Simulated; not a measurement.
# How long does PBE0 take for C35H27F3OS4?

C35H27F3OS4 has 70 atoms, and is taken here with a charge of −1 and with spin multiplicity 2. A run at the PBE0-D4/def2-SVP level (753 basis functions) took 13 s, on one NVIDIA H100 GPU and 4 threads of an AMD EPYC 7R13 (Zen 3). Every run below took under a minute.

Neighbour distances include: C–S 1.75 to 1.76 Å, C–F 1.32 to 1.36 Å, C–O 1.36 to 1.41 Å, C–C 1.36 to 1.50 Å. Single points, computed with an electronic-structure code. Settings: def2-SVP (753 functions); unrestricted; no search from other starts; density fitting. Hardware for each run: one NVIDIA H100 GPU and 4 threads of an AMD EPYC 7R13 (Zen 3).

| Method | Energy (hartree) | Wall time | Notes |
| --- | --- | --- | --- |
| PBE-D4 | −3313.17172 | 6.0 s | started from an earlier run |
| PBE0-D4 | −3313.39111 | 13 s |  |
| ωB97X-V | −3315.04981 | 19 s | started from an earlier run |

No ratio to PBE-D4 is drawn for PBE0-D4 or ωB97X-V, because of different settings or a start from an earlier run.

The PBE0-D4 run was launched with `dft run in.yaml --threads 4 --pin off --events-out ev --progress --plain --max-ram 41984MiB --backend cuda --devices 0, --max-vram 37GiB`.

Times are wall-clock times, each measured once on a shared host, where other jobs can slow it. Other jobs may have used the GPU too. The times of the program are those of a development build of December 2026. The results hold for the settings shown, and need not be converged.
